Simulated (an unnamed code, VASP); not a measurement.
# How long does HSE06 take for In10Sb10?

The system is a slab of composition In10Sb10. A run at the HSE06 level (20 atoms, 4×3×1 k mesh) took 56 s in the unnamed code, on one NVIDIA GB300 GPU and 8 threads of an Arm Neoverse V2.

Cell: 20 atoms, edges of 4.610, 6.520 and 33.747 Å, angles of 90°. Single point with forces, populations and analysis of states, computed with the unnamed code. Settings: plane waves to 420 eV with PAW; a 4×3×1 k mesh; no spin polarisation. HSE06 took 56 s on one NVIDIA GB300 GPU and 8 threads of an Arm Neoverse V2. Result: gap 0.85 eV, largest force 0.079 eV/Å.

The cell is the same as above. Single point with forces, stress and fields on a grid, run with VASP 6.6.1. Settings: plane waves to 400 eV with PAW (In_d, Sb); a 6×4×1 k mesh; no spin polarisation. PBEsol result: gap 0.25 eV, largest force 0.033 eV/Å.

The HSE06 run was launched with `dft run in.yaml --threads 8 --pin off --max-ram 118750MiB --runs-dir r --events-out ev --progress --plain --backend cuda --devices 0,`.

Each time is the wall time of a single run on a shared host, where other jobs can slow it. Other jobs may have used the GPU too. The times of the unnamed code are those of a development build of December 2026. Gaps lie between the cell's highest filled and lowest empty level on the k mesh. Results belong to these settings; their convergence is not shown here.
